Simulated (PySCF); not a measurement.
# How long does PBE0 take for C4H7O?

C4H7O (SMILES CCCC#[O+]) has 12 atoms, and is taken here with a charge of +1 and with spin multiplicity 1. A run at the PBE0/def2-SVP level (105 basis functions) finished in 84 s in PySCF, on 1 thread of an Intel Xeon at 2.7 GHz. Every run below took under five minutes.

Neighbour distances: C–O 1.12 Å, C–C 1.38 to 1.58 Å, C–H 1.09 to 1.10 Å. Single points, run with PySCF 2.14.0. Hardware for each run: 1 thread of an Intel Xeon at 2.7 GHz.

| Method | Basis | Energy (hartree) | Correlation energy (hartree) | HOMO–LUMO gap (eV) | Wall time | Notes |
| --- | --- | --- | --- | --- | --- | --- |
| HF | def2-SVP (105 functions) | −229.95984 | – | 15.30 | 22 s | also forces |
| B3LYP | 6-31G* (89 functions) | −231.56138 | – | 6.76 | 60 s | Cartesian functions; also forces |
| PBE0 | def2-SVP (105 functions) | −231.11651 | – | 7.19 | 84 s | also forces |
| CCSD(T) | STO-3G (32 functions) | −227.65755 | −0.35555 | – | 2.6 s | 5 frozen orbitals |

On like hardware and at like settings, PBE0/def2-SVP took about 3.8 times as long as HF/def2-SVP. No ratio to HF/def2-SVP is drawn for B3LYP/6-31G* or CCSD(T)/STO-3G, since the runs differ in settings.

The PBE0/def2-SVP run was launched with `OMP_NUM_THREADS=1 python run.py`.

Times are wall-clock times, each measured once on a host shared with other jobs, which makes it rough. The results hold for the settings shown, and need not be converged.
